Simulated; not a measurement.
# What PBE and HSE06 cost for Zn34AsO36

The system is a supercell of composition Zn34AsO36 with a charge of −1 per cell. A run at the HSE06 level (71 atoms, 1×1×1 k mesh) took 3.5 min, on 8 threads of an Intel Xeon at 2.5 GHz (Skylake/Cascade Lake), building on an earlier run. Every run below took under five minutes.

Cell: 71 atoms, edges of 9.840, 9.840 and 10.588 Å, angles of 90°, 90° and 120°, 12.50 Å³ per atom. Single points with forces, run with an electronic-structure code. Settings: no spin polarisation. Each run used 8 threads of an Intel Xeon at 2.5 GHz (Skylake/Cascade Lake).

| Method | Basis | k mesh | Gap (eV) | Largest force (eV/Å) | Wall time | Notes |
| --- | --- | --- | --- | --- | --- | --- |
| PBE | PAW (an earlier set), 420 eV | 2×2×2 shifted | 0.61 | 0.660 | 1.7 min | started from an earlier run; also populations and analysis of states |
| r²SCAN | PAW (an earlier set), 500 eV | 2×2×2 shifted | 0.65 | 0.256 | 2.8 min |  |
| HSE06 | PAW (an earlier set), 420 eV | 1×1×1 | 2.22 | 0.768 | 3.5 min | started from an earlier run; also populations and analysis of states |

No ratio to PBE is drawn for r²SCAN or HSE06, since the runs differ in settings. At one k point in this cell, the results of HSE06 may be off.

The HSE06 run was launched with `dft run input.yaml --threads 8 --pin off --max-ram 19783MiB --backend cpu --events-out ev --progress --plain --runs-dir out`.

Times are wall-clock times, each measured once on a shared host, where other jobs can slow it. The times of the program are those of a development build of December 2026. Gaps lie between the cell's highest filled and lowest empty level on the k mesh. The 1×1×1 mesh is coarse, and a denser one would cost more. Results belong to these settings; their convergence is not shown here.
